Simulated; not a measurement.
# CoN3H6: results and run times by method

CoN3H6 has 10 atoms, and is taken here as neutral and with spin multiplicity 1. A run at the CCSD(T)/def2-TZVP level (174 basis functions) finished in 23 s, on 4 threads of an Intel Xeon 6975P-C (Granite Rapids), building on an earlier run.

Neighbour distances: Co–N 1.73 Å, N–H 1.02 Å. Single points, run with an electronic-structure code. Settings: no search from other starts. Hardware for each run: 4 threads of an Intel Xeon 6975P-C (Granite Rapids).

| Method | Basis | Energy (hartree) | Correlation energy (hartree) | HOMO–LUMO gap (eV) | Wall time | Notes |
| --- | --- | --- | --- | --- | --- | --- |
| PBE-D4 | def2-TZVP (174 functions) | −1550.30932 | – | 1.09 | 1.1 s | started from an earlier run |
| B97M-V | def2-TZVP (174 functions) | −1550.36825 | – | 1.81 | 3.0 s | started from an earlier run |
| r²SCAN-D4 | def2-TZVP (174 functions) | −1550.60865 | – | 1.49 | 1.5 s | started from an earlier run |
| HF | STO-3G (39 functions) | −1531.00398 | – | 14.30 | 0.15 s |  |
| HSE06-D4 | def2-TZVP (174 functions) | −1550.24531 | – | 3.83 | 1.6 s | started from an earlier run |
| PBE0-D4 | def2-TZVP (174 functions) | −1550.25971 | – | 4.64 | 1.3 s | started from an earlier run |
| CCSD(T) | def2-TZVP (174 functions) | −1549.47880 | −1.35692 | – | 23 s | 8 frozen orbitals; started from an earlier run |

No ratio to PBE-D4/def2-TZVP is drawn for the higher levels, because of a start from an earlier run. The T1 diagnostic reaches 0.063, so coupled cluster is less dependable here than usual.

The CCSD(T)/def2-TZVP run was launched with `dft run in.yaml --threads 4 --pin off --events-out ev --progress --plain --max-ram 4787MiB`.

Each time is the wall time of a single run on a shared host, where other jobs can slow it. The program was a development build of December 2026, and later builds may differ in speed. Results belong to these settings; their convergence is not shown here.
